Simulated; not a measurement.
# What PBE and CCSD(T) cost for Cd2H2O3

Cd2H2O3 has 7 atoms, and is taken here as neutral and with spin multiplicity 1. A run at the CCSD(T)/def2-SVP level (114 basis functions) took 33 s, on 4 threads of an Arm Neoverse V1, building on an earlier run. Every run below took under a minute.

Neighbour distances: Cd–Cd 3.35 Å, Cd–O 1.96 Å, O–H 0.97 Å. Single points, computed with an electronic-structure code. Settings: no search from other starts; core potential; started from an earlier run. Each run used 4 threads of an Arm Neoverse V1.

| Method | Basis | Energy (hartree) | Correlation energy (hartree) | HOMO–LUMO gap (eV) | Wall time | Notes |
| --- | --- | --- | --- | --- | --- | --- |
| PBE-D4 | def2-TZVP (185 functions) | −562.30538 | – | 3.40 | 1.6 s |  |
| r²SCAN-D4 | def2-TZVP (185 functions) | −562.53024 | – | 3.89 | 3.5 s |  |
| HF | def2-TZVP (185 functions) | −559.55970 | – | 12.10 | 1.9 s |  |
| CAM-B3LYP-D4 | def2-TZVP (185 functions) | −562.38977 | – | 8.09 | 2.6 s |  |
| HSE06-D4 | def2-TZVP (185 functions) | −562.25092 | – | 4.99 | 2.5 s |  |
| PBE0-D4 | def2-TZVP (185 functions) | −562.26274 | – | 5.77 | 2.4 s |  |
| PBE-QIDH | def2-TZVP (185 functions) | −561.98949 | – | – | 4.4 s | 3 frozen orbitals |
| MP2 | def2-TZVP (185 functions) | −561.32794 | −1.76825 | – | 2.2 s | 3 frozen orbitals |
| RPA@PBE | def2-TZVP (185 functions) | −561.89123 | −2.42822 | – | 4.9 s | 3 frozen orbitals |
| CCSD(T) | def2-SVP (114 functions) | −560.53533 | −1.33947 | – | 33 s | 3 frozen orbitals |

No ratio to PBE-D4/def2-TZVP is drawn for the higher levels, because of different settings or a start from an earlier run.

The CCSD(T)/def2-SVP run was launched with `dft run in.yaml --threads 4 --pin off --events-out ev --progress --plain --max-ram 3916MiB`.

Times are wall-clock times, each measured once on a host shared with other jobs, which makes it rough. The program was a development build of December 2026, and later builds may differ in speed. The results hold for the settings shown, and need not be converged.
